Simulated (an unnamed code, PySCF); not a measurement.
CH8BN: results and run times by method

CH8BN (SMILES B.CN) has 11 atoms, and is taken here as neutral and with spin multiplicity 1. An NMR calculation at the PBE0/pcSseg-2 level (220 basis functions) finished in 14 s in PySCF, on 1 thread of an AMD EPYC 9R45 (Zen 5).

Neighbour distances: C–N 1.42 Å, N–H 1.01 Å, C–H 1.09 to 1.15 Å, B–H 1.20 Å. No bond of normal length joins BH3 and CH5N, which come within 1.56 Å. NMR calculation with field gradients, computed with PySCF 2.14.0 (with in-house routines). Settings: pcSseg-2 (220 functions); density fitting. PBE0 took 14 s on 1 thread of an AMD EPYC 9R45 (Zen 5). Result: mean C shielding 141.6 ppm, mean H shielding 28.81 ppm, HOMO–LUMO gap 6.87 eV.

Neighbour distances at the start: C–N 1.45 Å, N–H 1.02 to 1.04 Å, C–H 1.11 to 1.12 Å, B–H 1.20 to 1.22 Å. No bond of normal length joins BH3 and CH5N, which come within 1.87 Å. Geometry optimisation, computed with the unnamed code. Settings: def2-SVP (82 functions), PBE. Result: energy −122.24120 hartree, dipole 5.55 D.

Each time is the wall time of a single run on a shared host, where other jobs can slow it. The unnamed code was a development build of December 2026. The results hold for the settings shown, and need not be converged.
